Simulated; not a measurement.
What HF and r²SCAN cost for CH4KNSi

CH4KNSi has 8 atoms, and is taken here as neutral and with spin multiplicity 1. A run at the r²SCAN-D4/def2-SVP level (90 basis functions) needed 0.74 s, on 2 threads of an AMD EPYC 9R45 (Zen 5).

Neighbour distances include: K–Si 2.99 Å, K–N 2.80 Å, K–C 2.96 Å, Si–C 1.83 Å. No bond of normal length joins CH2KNSi, H and H, which come within 0.79 Å. Single points, computed with an electronic-structure code. Hardware for each run: 2 threads of an AMD EPYC 9R45 (Zen 5).

Method     Basis                    Energy (hartree)  Wall time  Notes
r²SCAN-D4  def2-SVP (90 functions)  −984.20704        0.74 s     no search from other starts
HF         STO-3G (36 functions)    −971.97455        0.12 s

No cost ratio is given, since the runs differ in settings.

The r²SCAN-D4/def2-SVP run was launched with:
    dft run input.yaml --threads 2 --pin off --max-ram 4350MiB --events-out events.jsonl --progress --plain --runs-dir runs

Times are wall-clock times, each measured once on a host shared with other jobs, which makes it rough. The program was a development build of December 2026, and later builds may differ in speed. Unless noted, its times include a search for a lower state from other starts. The results hold for the settings shown, and need not be converged.
